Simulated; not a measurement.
# C6H4OTi: results and run times by method

C6H4OTi has 12 atoms, and is taken here as neutral and with spin multiplicity 3, which need not be its ground state. A run at the CCSD(T)/def2-SVP level (149 basis functions) finished in 11 min, on 2 threads of an Intel Xeon Platinum 8259CL (Cascade Lake).

Neighbour distances include: Ti–O 1.71 Å, Ti–C 2.01 to 2.33 Å, C–C 1.21 to 1.38 Å, O–H 0.96 Å. Single points, run with an electronic-structure code. Settings: unrestricted. Hardware for each run: 2 threads of an Intel Xeon Platinum 8259CL (Cascade Lake).

| Method | Basis | Energy (hartree) | Wall time | Notes |
| --- | --- | --- | --- | --- |
| r²SCAN-D4 | def2-SVP (149 functions) | −1155.02872 | 18 s | no search from other starts |
| HF | STO-3G (57 functions) | −1140.21834 | 17 s |  |

No ratio is drawn from the two times, since the runs differ in settings. ⟨S²⟩ of the unrestricted determinant reaches 2.89, against 2.00 for a pure spin state.

Another geometry was used too. Neighbour distances include: Ti–O 1.76 Å, Ti–C 2.08 to 2.62 Å, C–C 1.23 to 1.35 Å, O–H 0.96 Å. Single point, computed with an electronic-structure code. Settings: def2-SVP (149 functions); unrestricted. CCSD(T) (12 frozen orbitals) took 11 min on 2 threads of an Intel Xeon Platinum 8259CL (Cascade Lake). Result: energy −1153.60934 hartree, correlation energy −1.27202 hartree.

⟨S²⟩ of the unrestricted determinant reaches 2.54, against 2.00 for a pure spin state.

The CCSD(T)/def2-SVP run was launched with `dft run input.yaml --threads 2 --pin off --max-ram 6090MiB --events-out events.jsonl --progress --plain --runs-dir runs`.

Times are wall-clock times, each measured once on a shared host, where other jobs can slow it. The times of the program are those of a development build of December 2026. Unless noted, its times include a search for a lower state from other starts. Results belong to these settings; their convergence is not shown here.
